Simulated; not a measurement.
# How long does r²SCAN take for Cr3As?

The system is a crystal of composition Cr3As. A run at the r²SCAN level (4 atoms, 8×8×8 k mesh) finished in 74 s, on 1 thread of an Arm Neoverse V1. Every run below took under five minutes.

Cell: 4 atoms, space group I4/mmm, edges of 4.771 Å, angles of 137.3°, 137.3° and 61.9°, 12.32 Å³ per atom. Single points with forces and stress, computed with an electronic-structure code.

| Method | Basis | k mesh | Gap (eV) | Pressure (GPa) | Net moment (μB) | Wall time | Hardware | Notes |
| --- | --- | --- | --- | --- | --- | --- | --- | --- |
| PBE | PAW, 420 eV | 16×16×16 | none | −1.9 | – | 31 s | 1 thread, Arm Neoverse V2 | no spin polarisation |
| r²SCAN | PAW, 500 eV | 8×8×8 | none | −0.6 | 1.06 | 74 s | 1 thread, Arm Neoverse V1 | spin-polarised; also populations |

No cost ratio is given, since the runs differ in hardware and settings.

The r²SCAN run was launched with `dft run input.yaml --threads 1 --pin off --max-ram 2560MiB --backend cpu --events-out ev --progress --plain --runs-dir out`.

Times are wall-clock times, each measured once on a shared host, where other jobs can slow it. The program was a development build of December 2026, and later builds may differ in speed. Some runs may not have reached the lowest state. Results belong to these settings; their convergence is not shown here.
